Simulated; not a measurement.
# Timings for C3H6N: PBE, CCSD(T) and more

C3H6N (SMILES C[C+]=CN) has 10 atoms, and is taken here with a charge of +1 and with spin multiplicity 1. A run at the CCSD(T)/def2-TZVPP level (208 basis functions) took 24 s, on 2 threads of an AMD EPYC 9R45 (Zen 5).

Neighbour distances: C–N 1.33 Å, C–C 1.29 to 1.40 Å, N–H 1.00 to 1.01 Å, C–H 1.09 to 1.12 Å. Single points, run with an electronic-structure code. Settings: def2-TZVPP (208 functions). Hardware for each run: 2 threads of an AMD EPYC 9R45 (Zen 5).

| Method | Energy (hartree) | Correlation energy (hartree) | HOMO–LUMO gap (eV) | Wall time | Notes |
| --- | --- | --- | --- | --- | --- |
| PBE-D4 | −172.16315 | – | – | 0.95 s |  |
| r²SCAN-D4 | −172.27884 | – | – | 1.4 s |  |
| B3LYP-D4 | −172.39654 | – | – | 1.1 s |  |
| PBE0-D4 | −172.17547 | – | 3.67 | 1.1 s |  |
| ωB97M-V | −172.29763 | – | – | 2.8 s |  |
| CCSD(T) | −172.00205 | −0.72835 | – | 24 s | 4 frozen orbitals |

On like hardware and at like settings, ωB97M-V took about 1.9 times as long as r²SCAN-D4, and CCSD(T) about 17 times.

The CCSD(T) run was launched with `dft run in.yaml --threads 2 --pin off --events-out ev --progress --plain --max-ram 4352MiB`.

Times are wall-clock times, each measured once on a host shared with other jobs, which makes it rough. The times of the program are those of a development build of December 2026. Unless noted, its times include a search for a lower state from other starts. Results belong to these settings; their convergence is not shown here.
